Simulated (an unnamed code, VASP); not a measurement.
# The cost of calculations on TaAs3

The system is a crystal of composition TaAs3. A run at the r²SCAN level (4 atoms, 8×8×8 k mesh) needed 4.3 min in VASP, with 1 MPI rank on an Intel Xeon Platinum 8481C (Sapphire Rapids).

Starting cell: 4 atoms, space group Pm-3m, edges of 4.640 Å, angles of 90°, 24.97 Å³ per atom. Relaxation of cell and atoms, computed with the unnamed code. Settings: plane waves to 420 eV with PAW; a 4×4×4 k mesh; no spin polarisation; PBE. Result: relaxed volume 31.32 Å³/atom, no gap.

Another cell: 4 atoms, space group Pm-3m, edges of 4.568 Å, angles of 90°, 23.83 Å³ per atom. Single point with fields on a grid, run with VASP 6.6.1. Settings: plane waves to 550 eV with PAW (As, Ta_pv); an 8×8×8 k mesh; no spin polarisation. r²SCAN took 4.3 min with 1 MPI rank on an Intel Xeon Platinum 8481C (Sapphire Rapids). Result: no gap, pressure 30.5 GPa.

The time of r²SCAN includes a first step with PBE, which took 41 s.

Each step of the r²SCAN run was launched with `mpirun -np 1 vasp_std > vasp.out`.

Times are wall-clock times, each measured once on a shared host, where other jobs can slow it. Results belong to these settings; their convergence is not shown here.
